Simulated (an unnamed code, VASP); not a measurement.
# What PBEsol and HSE06 cost for Pb4Te2Se2

The system is an interface cell of composition Pb4Te2Se2. A run at the HSE06 level (8 atoms, 4×4×1 k mesh) took 13 min in VASP, with 4 MPI ranks on an Intel Xeon Platinum 8559C (Emerald Rapids).

Cell: 8 atoms, edges of 4.313, 4.313 and 12.613 Å, angles of 90°. Single points with forces and stress, computed with VASP 6.6.1. Settings: plane waves to 400 eV with PAW (Pb_d, Se, Te); no spin polarisation.
- PBEsol (6×6×2 mesh; also fields on a grid): 1.9 min with 1 MPI rank on an Intel Xeon; gap 0.22 eV, largest force 0.014 eV/Å
- HSE06 (4×4×1 mesh): 13 min with 4 MPI ranks on an Intel Xeon Platinum 8559C (Emerald Rapids); gap 0.53 eV, largest force 0.104 eV/Å

No cost ratio is given, since the runs differ in hardware and settings. The time of HSE06 includes a first step with PBE, which took 14 s.

The cell is the same as above. Single point with forces, populations and analysis of states, computed with the unnamed code. Settings: plane waves to 420 eV with PAW; a 4×4×1 k mesh; no spin polarisation. HSE06 result: gap 0.52 eV, largest force 0.107 eV/Å.

Each step of the HSE06 (VASP) run was launched with `mpirun -np 4 vasp_std > vasp.out`.

Times are wall-clock times, each measured once on a host shared with other jobs, which makes it rough. Gaps lie between the cell's highest filled and lowest empty level on the k mesh. The results hold for the settings shown, and need not be converged.
